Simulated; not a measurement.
# FeInO3 at 2 levels of theory: results, times and hardware

The system is a crystal of composition FeInO3. A run at the r²SCAN level (10 atoms, 6×6×2 k mesh) finished in 11 s, on 1 thread of an Intel Xeon Platinum 8559C (Emerald Rapids). Every run below took under five minutes.

Cell: 10 atoms, space group P6_3/mmc, edges of 3.290, 3.290 and 12.041 Å, angles of 90°, 90° and 120°, 11.29 Å³ per atom. Single point with forces and stress, computed with an electronic-structure code. Settings: plane waves to 500 eV with PAW; a 6×6×2 k mesh; no spin polarisation. r²SCAN took 11 s on 1 thread of an Intel Xeon Platinum 8559C (Emerald Rapids). Result: no gap, pressure −5.0 GPa, largest force 1.210 eV/Å.

The forces show that the atoms are well away from equilibrium.

Another cell: 10 atoms, space group P6_3/mmc, edges of 3.373, 3.373 and 12.343 Å, angles of 90°, 90° and 120°, 12.16 Å³ per atom. Single point with forces, stress, bands on a path, DOS, Bader charges, populations and fields on a grid, run with an electronic-structure code. Settings: plane waves to 420 eV with PAW; an 11×11×3 k mesh; no spin polarisation; started from an earlier run. PBE took 73 s on 1 thread of an Intel Xeon 6975P-C (Granite Rapids). Result: no gap, pressure −10.4 GPa, largest force 0.926 eV/Å.

The forces show that the atoms are well away from equilibrium.

The r²SCAN run was launched with `dft run input.yaml --threads 1 --pin off --max-ram 2560MiB --backend cpu --events-out ev --progress --plain --runs-dir out`.

Times are wall-clock times, each measured once on a shared host, where other jobs can slow it. The times of the program are those of a development build of December 2026. The results hold for the settings shown, and need not be converged.
